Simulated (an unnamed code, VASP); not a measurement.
# The cost of calculations on Si7C

The system is a periodic cell of composition Si7C. A run at the HSE06 level (64 atoms, 1×1×1 k mesh) took 14 min in VASP, with 1 MPI rank on an AMD EPYC 7R13 (Zen 3).

Cell: 64 atoms, space group P1, edges of 10.338 Å, angles of 90°, 17.26 Å³ per atom. Single points with forces and stress, run with VASP 6.6.1. Settings: plane waves to 520 eV with PAW (C, Si); no spin polarisation.

| Method | k mesh | Gap (eV) | Pressure (GPa) | Largest force (eV/Å) | Wall time | Hardware | Notes |
| --- | --- | --- | --- | --- | --- | --- | --- |
| PBEsol | 1×1×1 shifted | 0.63 | 0.1 | 0.021 | 3.7 min | 1 MPI rank, Intel Xeon 6975P-C (Granite Rapids) | also fields on a grid |
| HSE06 | 1×1×1 | 0.90 | 0.0 | 0.352 | 14 min | 1 MPI rank, AMD EPYC 7R13 (Zen 3) | PRECFOCK = Fast |

No ratio is drawn from the two times, since the runs differ in hardware and settings. The time of HSE06 includes a first step with PBE, which took 3.4 min.

The cell is the same as above. Single point with forces, populations and analysis of states, computed with the unnamed code. Settings: plane waves to 420 eV with PAW; a 1×1×1 k mesh; no spin polarisation. HSE06 result: gap 0.88 eV, largest force 0.331 eV/Å.

Each step of the HSE06 (VASP) run was launched with `mpirun -np 1 vasp_gam > vasp.out`.

Times are wall-clock times, each measured once on a shared host, where other jobs can slow it. The unnamed code was a development build of December 2026. Gaps are read on the k mesh, which can miss the band edges. The results hold for the settings shown, and need not be converged.
